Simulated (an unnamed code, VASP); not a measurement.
# The cost of calculations on TiW22Se48

The system is a supercell of composition TiW22Se48 with a charge of −4 per cell. A run at the HSE06 level (71 atoms, 1×1×1 shifted k mesh) needed 45 s in the unnamed code, on one NVIDIA H100 GPU and 4 threads of an AMD EPYC 7R13 (Zen 3).

Cell: 71 atoms, edges of 11.258, 11.258 and 12.826 Å, angles of 90°, 90° and 120°, 19.83 Å³ per atom. Single points with forces, computed with the unnamed code. Settings: a 1×1×1 shifted k mesh; no spin polarisation. Each one ran with one NVIDIA H100 GPU and 4 threads of an AMD EPYC 7R13 (Zen 3).
- r²SCAN (plane waves to 500 eV with PAW (an earlier set)): 7.3 s; gap 0.30 eV, largest force 0.386 eV/Å
- HSE06 (plane waves to 420 eV with PAW (an earlier set)): 45 s; largest force 0.598 eV/Å

No ratio is drawn from the two times, since the runs differ in settings. At one k point in this cell, the results of HSE06 may be off.

The cell is the same as above. Single point with forces, stress and fields on a grid, computed with VASP 6.6.1. Settings: plane waves to 400 eV with PAW (Se, Ti_sv, W_sv); a 1×1×1 shifted k mesh; no spin polarisation; symmetry off; PBE. Result: largest force 0.069 eV/Å.

Times are wall-clock times, each measured once on a shared host, where other jobs can slow it. Other jobs may have used the GPU too. The times of the unnamed code are those of a development build of December 2026. Gaps lie between the cell's highest filled and lowest empty level on the k mesh. Results belong to these settings; their convergence is not shown here.
